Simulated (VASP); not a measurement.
Timings for Tl6C2O6F2: PBE and r²SCAN

The system is a disordered cell of composition Tl6C2O6F2. A run at the r²SCAN level (16 atoms, 3×3×3 shifted k mesh) took 43 min in VASP, with 1 MPI rank on an AMD EPYC (Zen 5).

Cell: 16 atoms, edges of 7.311, 7.420 and 5.816 Å, angles of 88°, 86.6° and 87.3°, 19.65 Å³ per atom. Single point with forces, stress and fields on a grid, run with VASP 6.6.1. Settings: plane waves to 520 eV with PAW (C, F, O, Tl_d); a 2×2×3 k mesh; no spin polarisation. PBE took 12 min with 1 MPI rank on an Intel Xeon Platinum 8259CL (Cascade Lake). Result: no gap, pressure −4.9 GPa, largest force 5.357 eV/Å.

The forces show that the atoms are well away from equilibrium.

Another structure of this composition: 16 atoms, edges of 6.931, 6.808 and 7.140 Å, angles of 86°, 86.7° and 78.7°, 20.58 Å³ per atom. Single point with forces, stress and fields on a grid, computed with VASP 6.6.1. Settings: plane waves to 580 eV with PAW (C, F, O, Tl_d); a 3×3×3 shifted k mesh; no spin polarisation. r²SCAN took 43 min with 1 MPI rank on an AMD EPYC (Zen 5). Result: no gap, pressure −9.4 GPa, largest force 2.463 eV/Å.

The forces show that the atoms are well away from equilibrium. The time of r²SCAN includes a first step with PBE, which took 13 min.

Each step of the r²SCAN run was launched with:
    mpirun -np 1 vasp_std > vasp.out

Times are wall-clock times, each measured once on a shared host, where other jobs can slow it. The results hold for the settings shown, and need not be converged.
